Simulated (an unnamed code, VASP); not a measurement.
# How long does HSE06 take for CoC2N2S2?

The system is a crystal of composition CoC2N2S2. A run at the HSE06 level (7 atoms, 4×2×2 k mesh) took 33 min in VASP, with 1 MPI rank on an Intel Xeon Platinum 8259CL (Cascade Lake).

Cell: 14 atoms, space group C2/m, edges of 11.232, 5.616 and 6.166 Å, angles of 104.9°, 104.9° and 38.7°, 16.72 Å³ per atom. Single points with forces and stress, run with the unnamed code. Settings: a 3×6×4 k mesh; no spin polarisation. Each one ran with 2 threads of an Intel Xeon Platinum 8375C (Ice Lake).

| Method | Basis | Gap (eV) | Pressure (GPa) | Largest force (eV/Å) | Notes |
| --- | --- | --- | --- | --- | --- |
| PBE | PAW (an earlier set), 420 eV | none | −1.5 | 4.921 | also fields on a grid |
| r²SCAN | PAW (an earlier set), 500 eV | none | −3.9 | 4.001 |  |

The forces show that the atoms are well away from equilibrium.

Another cell: 7 atoms, space group C2/m, edges of 3.597, 5.523 and 6.126 Å, angles of 73.5°, 90° and 109°, 15.68 Å³ per atom. Single point with forces, stress and fields on a grid, computed with VASP 6.6.1. Settings: plane waves to 520 eV with PAW (C, Co, N, S); a 4×2×2 k mesh; no spin polarisation; symmetry off. HSE06 took 33 min with 1 MPI rank on an Intel Xeon Platinum 8259CL (Cascade Lake). Result: no gap, pressure −1.6 GPa, largest force 3.924 eV/Å.

The forces show that the atoms are well away from equilibrium. The time of HSE06 includes a first step with PBE, which took 41 s.

Each step of the HSE06 run was launched with `mpirun -np 1 vasp_std > vasp.out`.

Each time is the wall time of a single run on a shared host, where other jobs can slow it. The 4×2×2 mesh is coarse, and a denser one would cost more. Results belong to these settings; their convergence is not shown here.
